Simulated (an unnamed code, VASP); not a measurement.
# The cost of calculations on BaEuS2

The system is a crystal of composition BaEuS2. A run at the HSE06-D3(BJ) level (4 atoms, 4×4×2 k mesh) took 50 s in the unnamed code, on 4 threads of an Arm Neoverse V1, building on an earlier run.

Cell: 4 atoms, space group P4/mmm, edges of 4.422, 4.422 and 6.255 Å, angles of 90°, 30.58 Å³ per atom. Single points with forces, stress and populations, run with the unnamed code. Settings: plane waves to 420 eV with PAW; spin-polarised.
- LDA+U (3×3×3 mesh; U = 6 eV on Eu): 1.6 s on 4 threads of an AMD EPYC 9R45 (Zen 5); gap 1.47 eV, pressure −4.0 GPa, net moment 7.00 μB
- PBE+U (3×3×3 mesh; U = 6 eV on Eu): 2.5 s on 4 threads of an AMD EPYC 9R45 (Zen 5); gap 1.64 eV, pressure −0.3 GPa, net moment 7.00 μB
- HSE06-D3(BJ) (4×4×2 mesh; started from an earlier run; also DOS and fields on a grid): 50 s on 4 threads of an Arm Neoverse V1; gap 1.68 eV, pressure −2.8 GPa, net moment 7.00 μB

No ratio to PBE+U is drawn for HSE06-D3(BJ), since the runs differ in hardware and settings.

The cell is the same as above. Single points with forces, stress and populations, computed with VASP 6.6.1. Settings: a 6×6×4 k mesh; spin-polarised.
- revPBE+U (plane waves to 600 eV with PAW (Ba_sv, Eu, S); U = 6 eV on Eu): gap 1.40 eV, pressure 1.4 GPa, net moment 7.00 μB
- r²SCAN+rVV10+U (plane waves to 800 eV with PAW (Ba_sv, Eu, S); U = 4 eV on Eu; also fields on a grid): gap 0.91 eV, pressure −1.0 GPa, net moment 7.00 μB

The HSE06-D3(BJ) run was launched with `dft run input.yaml --threads 4 --pin off --max-ram 6144MiB --backend cpu --events-out ev --progress --plain --runs-dir out`.

Times are wall-clock times, each measured once on a shared host, where other jobs can slow it. The unnamed code was a development build of December 2026, and later builds may differ in speed. With spin, its times can include a search for a lower state. Gaps are read on the k mesh, which can miss the band edges. The results hold for the settings shown, and need not be converged.
